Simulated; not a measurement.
Timings for NiH2S2: PBE, PBE0 and more

NiH2S2 has 5 atoms, and is taken here with a charge of +1 and with spin multiplicity 4, which need not be its ground state. A run at the PBE0-D4/def2-TZVP level (131 basis functions) needed 4.1 s, on 4 threads of an Arm Neoverse V2, building on an earlier run. Every run below took under ten seconds.

Neighbour distances: Ni–S 2.14 Å, S–H 1.35 Å. Single points, run with an electronic-structure code. Settings: def2-TZVP (131 functions); unrestricted; no search from other starts; started from an earlier run. Hardware for each run: 4 threads of an Arm Neoverse V2.

Method     Energy (hartree)  Wall time
PBE-D4     −2305.09366       4.4 s
r²SCAN-D4  −2305.60079       8.0 s
PBE0-D4    −2305.14352       4.1 s

No ratio to PBE-D4 is drawn for r²SCAN-D4 or PBE0-D4, because of a start from an earlier run.

The PBE0-D4 run was launched with:
    dft run in.yaml --threads 4 --pin off --events-out ev --progress --plain --max-ram 3916MiB

Each time is the wall time of a single run on a host shared with other jobs, which makes it rough. The program was a development build of December 2026, and later builds may differ in speed. The results hold for the settings shown, and need not be converged.
